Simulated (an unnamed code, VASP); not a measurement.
Rb3LuCl6 at 3 levels of theory: results, times and hardware

The system is a crystal of composition Rb3LuCl6. A run at the r²SCAN level (10 atoms, 4×4×4 k mesh) took 60 s in the unnamed code, on 2 threads of an Arm Neoverse N1.

Cell: 10 atoms, space group Fm-3m, edges of 8.050 Å, angles of 60°, 36.88 Å³ per atom. Single points with forces, stress, Bader charges and fields on a grid, computed with the unnamed code. Settings: no spin polarisation.

Method  Basis        k mesh  Gap (eV)  Pressure (GPa)  Largest force (eV/Å)  Wall time  Hardware
PBE     PAW, 420 eV  6×6×6   4.62      0.2             0.080                 72 s       1 thread, Arm Neoverse V1
r²SCAN  PAW, 500 eV  4×4×4   5.32      −0.5            0.010                 60 s       2 threads, Arm Neoverse N1

No ratio is drawn from the two times, since the runs differ in hardware and settings.

Starting cell: 10 atoms, space group Fm-3m, edges of 7.902 Å, angles of 60°, 34.90 Å³ per atom. Relaxation of cell and atoms, computed with VASP 6.6.1. Settings: plane waves to 660 eV with PAW (Cl, Lu, Rb_sv); a 4×4×4 k mesh; no spin polarisation; r²SCAN+rVV10 with 1 MPI rank on an Intel Xeon. Result: relaxed volume 34.87 Å³/atom, gap 5.34 eV.

The r²SCAN run was launched with:
    dft run input.yaml --threads 2 --pin off --max-ram 4096MiB --backend cpu --events-out ev --progress --plain --runs-dir out

Each time is the wall time of a single run on a host shared with other jobs, which makes it rough. The times of the unnamed code are those of a development build of December 2026. Gaps are read on the k mesh, which can miss the band edges. The results hold for the settings shown, and need not be converged.
